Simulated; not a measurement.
# How long does r²SCANh take for La15O24?

The system is a supercell of composition La15O24 with a charge of −1 per cell. A run at the r²SCANh level (39 atoms, 1×1×1 shifted k mesh) needed 2.3 min, on 8 threads of an Intel Xeon 6975P-C (Granite Rapids).

Cell: 39 atoms, edges of 7.881, 7.881 and 12.376 Å, angles of 90°, 90° and 120°, 17.07 Å³ per atom. Single points with forces, computed with an electronic-structure code. Settings: a 1×1×1 shifted k mesh; no spin polarisation. Each one ran with 8 threads of an Intel Xeon 6975P-C (Granite Rapids).

| Method | Basis | Gap (eV) | Largest force (eV/Å) | Wall time | Notes |
| --- | --- | --- | --- | --- | --- |
| PBE | PAW (an earlier set), 420 eV | 0.04 | 0.024 | 2.2 s | started from an earlier run; also populations and analysis of states |
| r²SCANh | PAW (an earlier set), 500 eV | 0.40 | 0.134 | 2.3 min |  |

No ratio is drawn from the two times, since the runs differ in settings. At one k point in this cell, the results of r²SCANh may be off.

The r²SCANh run was launched with `dft run input.yaml --threads 8 --pin off --max-ram 18841MiB --backend cpu --events-out ev --progress --plain --runs-dir out`.

Each time is the wall time of a single run on a host shared with other jobs, which makes it rough. The program was a development build of December 2026, and later builds may differ in speed. Gaps lie between the cell's highest filled and lowest empty level on the k mesh. The 1×1×1 mesh is coarse, and a denser one would cost more. The results hold for the settings shown, and need not be converged.
